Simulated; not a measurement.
# Timings for CaBe2P2: PBE and r²SCAN

The system is a crystal of composition CaBe2P2. A relaxation of cell and atoms at the r²SCAN level (5 atoms, 9×9×4 k mesh) finished in 41 s, on 1 thread of an Arm Neoverse V1. Every run below took under a minute.

Starting cell: 5 atoms, space group P-3m1, edges of 3.746, 3.746 and 6.610 Å, angles of 90°, 90° and 120°, 16.06 Å³ per atom. Relaxations of cell and atoms, computed with an electronic-structure code. Settings: a 9×9×4 k mesh; no spin polarisation.

| Method | Basis | Relaxed volume (Å³/atom) | Gap (eV) | Wall time | Hardware | Notes |
| --- | --- | --- | --- | --- | --- | --- |
| PBE | PAW, 420 eV | 16.03 | 0.75 | 13 s | 1 thread, AMD EPYC 7R43 (Zen 3) | also fields on a grid |
| r²SCAN | PAW, 500 eV | 16.01 | 1.03 | 41 s | 1 thread, Arm Neoverse V1 |  |

No ratio is drawn from the two times, since the runs differ in hardware and settings.

The r²SCAN run was launched with `dft run input.yaml --threads 1 --pin off --max-ram 2560MiB --backend cpu --events-out ev --progress --plain --runs-dir out`.

Each time is the wall time of a single run on a host shared with other jobs, which makes it rough. The times of the program are those of a development build of December 2026. Gaps are read on the k mesh, which can miss the band edges. Results belong to these settings; their convergence is not shown here.
